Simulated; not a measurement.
# C4H12Cl2N2Si at 3 levels of theory: results, times and hardware

C4H12Cl2N2Si has 21 atoms, and is taken here with a charge of +1 and with spin multiplicity 2. A run at the PBE0-D4/def2-TZVP level (369 basis functions) needed 49 s, on 4 threads of an Arm Neoverse V1. Every run below took under a minute.

Neighbour distances: Si–Cl 2.08 Å, Si–N 1.71 Å, C–N 1.45 Å, C–H 1.10 to 1.11 Å. Single points, run with an electronic-structure code. Settings: unrestricted; no search from other starts. Each run used 4 threads of an Arm Neoverse V1.

| Method | Basis | Energy (hartree) | Wall time | Notes |
| --- | --- | --- | --- | --- |
| PBE-D4 | def2-TZVP (369 functions) | −1478.18051 | 15 s | started from an earlier run |
| B97M-V | cc-pVDZ (198 functions) | −1478.58227 | 39 s | also forces |
| PBE0-D4 | def2-TZVP (369 functions) | −1478.30027 | 49 s |  |

No ratio to PBE-D4/def2-TZVP is drawn for B97M-V/cc-pVDZ or PBE0-D4/def2-TZVP, since the runs differ in settings.

The PBE0-D4/def2-TZVP run was launched with `dft run in.yaml --threads 4 --pin off --events-out ev --progress --plain --max-ram 6963MiB`.

Each time is the wall time of a single run on a host shared with other jobs, which makes it rough. The program was a development build of December 2026, and later builds may differ in speed. Results belong to these settings; their convergence is not shown here.
